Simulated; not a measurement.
# What BLYP and CCSD(T) cost for C6H13NO

C6H13NO (SMILES CCCCNC(C)=O) has 21 atoms, and is taken here as neutral and with spin multiplicity 1. A run at the CCSD(T)/def2-TZVPP level (430 basis functions) took 37 s, on one NVIDIA H100 GPU and 2 threads of an AMD EPYC 7R13 (Zen 3). Every run below took under a minute.

Neighbour distances include: C–O 1.22 Å, C–N 1.36 to 1.44 Å, C–C 1.51 to 1.52 Å, N–H 1.00 Å. Single points, computed with an electronic-structure code. Hardware for each run: one NVIDIA H100 GPU and 2 threads of an AMD EPYC 7R13 (Zen 3).

| Method | Basis | Energy (hartree) | Correlation energy (hartree) | HOMO–LUMO gap (eV) | Dipole (D) | Wall time | Notes |
| --- | --- | --- | --- | --- | --- | --- | --- |
| BLYP-D4 | def2-TZVPP (430 functions) | −366.47979 | – | 5.31 | – | 3.5 s |  |
| revPBE-D4 | def2-TZVPP (430 functions) | −366.54786 | – | 5.33 | – | 3.6 s |  |
| B97M-V | def2-TZVPP (430 functions) | −366.58785 | – | 6.10 | – | 5.5 s |  |
| r²SCAN-D4 | def2-TZVPP (430 functions) | −366.40141 | – | 5.93 | 3.59 | 5.0 s | also forces |
| HSE06-D4 | def2-TZVPP (430 functions) | −366.16929 | – | 7.14 | – | 3.4 s |  |
| PBE0-D4 | def2-TZVPP (430 functions) | −366.19126 | – | 7.93 | – | 2.7 s |  |
| r²SCAN0-D4 | def2-TZVPP (430 functions) | −366.36314 | – | 8.42 | – | 3.4 s |  |
| PBE-QIDH | def2-TZVPP (430 functions) | −366.12739 | – | – | – | 8.5 s | 8 frozen orbitals |
| MP2 | def2-QZVPP (846 functions) | −365.84271 | −1.56677 | – | – | 7.0 s | 8 frozen orbitals |
| RPA@PBE | def2-TZVPP (430 functions) | −366.57178 | −2.39632 | – | – | 4.2 s | 8 frozen orbitals |
| CCSD(T) | def2-TZVPP (430 functions) | −365.85321 | −1.59432 | – | – | 37 s | 8 frozen orbitals |

No ratio to BLYP-D4/def2-TZVPP is drawn for the higher levels, because of different settings or a GPU on a shared host.

The CCSD(T)/def2-TZVPP run was launched with `dft run in.yaml --threads 2 --pin off --events-out ev --progress --plain --max-ram 22528MiB --backend cuda --devices 0, --max-vram 18GiB`.

Times are wall-clock times, each measured once on a shared host, where other jobs can slow it. Other jobs may have used the GPU too. The times of the program are those of a development build of December 2026. Unless noted, its times include a search for a lower state from other starts. Results belong to these settings; their convergence is not shown here.
